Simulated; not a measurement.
Timings for NaBHS: PBE and PBE0

NaBHS has 4 atoms, and is taken here with a charge of −1 and with spin multiplicity 1. A geometry optimisation at the PBE0-D4/def2-TZVPD level (127 basis functions) took 31 s, on 2 threads of an Arm Neoverse V2. Every run below took under a minute.

Neighbour distances at the start: Na–S 3.32 Å, B–S 1.67 Å, B–H 1.21 Å. Geometry optimisation, computed with an electronic-structure code. Settings: def2-TZVPD (127 functions). PBE0-D4 took 31 s on 2 threads of an Arm Neoverse V2. Result: energy −585.68882 hartree.

Neighbour distances at the start: Na–S 2.71 Å, B–S 1.66 Å, B–H 1.19 Å. Geometry optimisation, run with an electronic-structure code. Settings: def2-SVPD (73 functions). PBE-D4 took 24 s on 2 threads of an Arm Neoverse V2. Result: energy −585.42810 hartree.

The PBE0-D4/def2-TZVPD run was launched with:
    dft run in.yaml --threads 2 --pin off --events-out ev --progress --plain --max-ram 4352MiB

Times are wall-clock times, each measured once on a host shared with other jobs, which makes it rough. The program was a development build of December 2026, and later builds may differ in speed. Unless noted, its times include a search for a lower state from other starts. The results hold for the settings shown, and need not be converged.
